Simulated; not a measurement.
# The cost of calculations on C12H16OTi

C12H16OTi has 30 atoms, and is taken here with a charge of −1 and with spin multiplicity 2. A run at the PBE-QIDH/def2-TZVP level (544 basis functions) needed 16 s, on one NVIDIA H100 GPU and 2 threads of an AMD EPYC 7R13 (Zen 3), building on an earlier run. Every run below took under five minutes.

Neighbour distances include: Ti–O 1.82 Å, Ti–C 2.17 to 2.44 Å, C–O 1.38 Å, C–C 1.41 to 1.42 Å. Single points, computed with an electronic-structure code. Settings: def2-TZVP (544 functions); unrestricted; no search from other starts; density fitting. Hardware for each run: one NVIDIA H100 GPU and 2 threads of an AMD EPYC 7R13 (Zen 3).

| Method | Energy (hartree) | Wall time | Notes |
| --- | --- | --- | --- |
| PBE-D4 | −1390.98076 | 7.0 s | started from an earlier run |
| PBE0-D4 | −1391.04459 | 14 s |  |
| PBE-QIDH | −1390.79488 | 16 s | 18 frozen orbitals; started from an earlier run |

No ratio to PBE-D4 is drawn for PBE0-D4 or PBE-QIDH, because of different settings or a start from an earlier run. The highest filled level lies above zero in at least one run, where the extra charge is then held only by the finite basis.

The starting geometry is the same as above. Geometry optimisation, computed with an electronic-structure code. Settings: def2-SVP (293 functions); unrestricted; no search from other starts. r²SCAN-D4 took 68 s on one NVIDIA H100 GPU and 2 threads of an AMD EPYC 7R13 (Zen 3). Result: energy −1390.85381 hartree.

The highest filled level lies above zero in at least one run, where the extra charge is then held only by the finite basis.

The PBE-QIDH/def2-TZVP run was launched with `dft run in.yaml --threads 2 --pin off --events-out ev --progress --plain --max-ram 32768MiB --backend cuda --devices 0, --max-vram 18GiB`.

Each time is the wall time of a single run on a shared host, where other jobs can slow it. Other jobs may have used the GPU too. The program was a development build of December 2026, and later builds may differ in speed. Results belong to these settings; their convergence is not shown here.
